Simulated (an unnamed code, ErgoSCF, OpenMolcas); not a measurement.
# How long does CCSD(T) take for C7H16?

C7H16 (SMILES CC(C)C(C)(C)C) has 23 atoms, and is taken here as neutral and with spin multiplicity 3, which need not be its ground state. A run at the CCSD(T)/6-31G level (95 basis functions) finished in 86 s in the unnamed code, on 1 thread of an Intel Xeon 6975P-C (Granite Rapids).

Neighbour distances: C–C 1.52 to 1.55 Å, C–H 1.09 to 1.10 Å. Single points, run with the unnamed code. Settings: 6-31G (95 functions); unrestricted. Hardware for each run: 1 thread of an Intel Xeon 6975P-C (Granite Rapids).

| Method | Energy (hartree) | Correlation energy (hartree) | Wall time | Notes |
| --- | --- | --- | --- | --- |
| MP2 | −274.55759 | −0.65097 | 14 s | 7 frozen orbitals |
| CCSD | −274.65010 | −0.74348 | 62 s | 7 frozen orbitals |
| CCSD(T) | −274.67263 | −0.76601 | 86 s | 7 frozen orbitals |

No ratio to MP2 is drawn for CCSD or CCSD(T), because of searches for a lower state. MP2 gives 85 % of the correlation energy of CCSD(T).

The geometry is the same as above. Single point, run with ErgoSCF 3.8. Settings: STO-3G (51 functions); unrestricted. HFLYP result: energy −272.48565 hartree, dipole 0.16 D.

The geometry is the same as above. Single point, computed with OpenMolcas 26.06. Settings: ANO-RCC-VDZP (178 functions); unrestricted; DKH2; RICD fitting. S12g result: energy −276.31028 hartree, dipole 1.89 D.

The CCSD(T)/6-31G run was launched with `dft run in.yaml --threads 1 --pin off --max-ram 3480MiB --events-out events.jsonl --progress --plain --runs-dir runs`.

Each time is the wall time of a single run on a shared host, where other jobs can slow it. The times of the unnamed code are those of a development build of December 2026. Unless noted, its times include a search for a lower state from other starts. The results hold for the settings shown, and need not be converged.
